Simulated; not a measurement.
# C5H9BSi: results and run times by method

C5H9BSi (SMILES BC1=CC=CC1[SiH3]) has 16 atoms, and is taken here as neutral and with spin multiplicity 1. A run at the CCSD(T)/def2-SVP level (147 basis functions) finished in 2.4 min, on 2 threads of an AMD EPYC (Zen 3).

Neighbour distances include: Si–C 1.94 Å, C–C 1.38 to 1.51 Å, B–C 1.52 Å, Si–H 1.50 to 1.51 Å. Single points, run with an electronic-structure code. Each one ran with 2 threads of an AMD EPYC (Zen 3).

| Method | Basis | Energy (hartree) | Correlation energy (hartree) | HOMO–LUMO gap (eV) | Dipole (D) | Wall time | Notes |
| --- | --- | --- | --- | --- | --- | --- | --- |
| PBE0 | def2-SVPD (216 functions) | −509.60415 | – | 4.84 | 2.09 | 33 s | also forces |
| MP2 | def2-TZVPP (354 functions) | −509.26900 | −1.03394 | – | – | 66 s | 11 frozen orbitals |
| CCSD(T) | def2-SVP (147 functions) | −508.85280 | −0.95531 | – | – | 2.4 min | 11 frozen orbitals |

No ratio to PBE0/def2-SVPD is drawn for MP2/def2-TZVPP or CCSD(T)/def2-SVP, since the runs differ in settings.

Another geometry was used too. Neighbour distances include: Si–C 1.93 Å, C–C 1.36 to 1.49 Å, B–C 1.52 Å, Si–H 1.46 to 1.47 Å. Single point, computed with an electronic-structure code. Settings: def2-SVP (147 functions); no search from other starts. r²SCAN-D4 took 9.3 s on 2 threads of an AMD EPYC (Zen 3). Result: energy −509.82389 hartree, HOMO–LUMO gap 3.53 eV.

The CCSD(T)/def2-SVP run was launched with `dft run input.yaml --threads 2 --pin off --max-ram 5220MiB --events-out events.jsonl --progress --plain --runs-dir runs`.

Each time is the wall time of a single run on a shared host, where other jobs can slow it. The program was a development build of December 2026, and later builds may differ in speed. Unless noted, its times include a search for a lower state from other starts. The results hold for the settings shown, and need not be converged.
